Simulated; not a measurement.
# C2Sc2 at 10 levels of theory: results, times and hardware

C2Sc2 has 4 atoms, and is taken here as neutral and with spin multiplicity 3, which need not be its ground state. A run at the RPA@PBE/def2-TZVP level (152 basis functions) needed 4.6 s, on 4 threads of an Arm Neoverse V2, building on an earlier run. Every run below took under a minute.

Neighbour distances: Sc–Sc 3.83 Å, Sc–C 2.04 Å, C–C 1.38 Å. Single points, run with an electronic-structure code. Settings: unrestricted; no search from other starts. Each run used 4 threads of an Arm Neoverse V2.

| Method | Basis | Energy (hartree) | Correlation energy (hartree) | Wall time | Notes |
| --- | --- | --- | --- | --- | --- |
| LDA | def2-TZVP (152 functions) | −1592.93548 | – | 1.6 s | started from an earlier run |
| PBE-D4 | def2-TZVP (152 functions) | −1596.97004 | – | 3.1 s | started from an earlier run |
| B97M-V | def2-TZVP (152 functions) | −1597.10961 | – | 12 s | started from an earlier run |
| r²SCAN-D4 | def2-TZVP (152 functions) | −1597.38527 | – | 7.5 s | started from an earlier run |
| HF | 6-31G (72 functions) | −1594.97260 | – | 0.91 s |  |
| PBE0-D4 | def2-TZVP (152 functions) | −1597.01767 | – | 4.7 s | started from an earlier run |
| r²SCANh-D4 | def2-TZVP (152 functions) | −1597.36353 | – | 9.5 s | started from an earlier run |
| ωB97M-V | def2-TZVP (152 functions) | −1597.36054 | – | 41 s | started from an earlier run |
| B2PLYP | def2-TZVP (152 functions) | −1597.09235 | – | 6.5 s | 12 frozen orbitals; started from an earlier run |
| RPA@PBE | def2-TZVP (152 functions) | −1596.37965 | −1.34082 | 4.6 s | 12 frozen orbitals; started from an earlier run |

No ratio to PBE-D4/def2-TZVP is drawn for the higher levels, because of a start from an earlier run.

The RPA@PBE/def2-TZVP run was launched with `dft run in.yaml --threads 4 --pin off --events-out ev --progress --plain --max-ram 3916MiB`.

Times are wall-clock times, each measured once on a shared host, where other jobs can slow it. The program was a development build of December 2026, and later builds may differ in speed. Results belong to these settings; their convergence is not shown here.
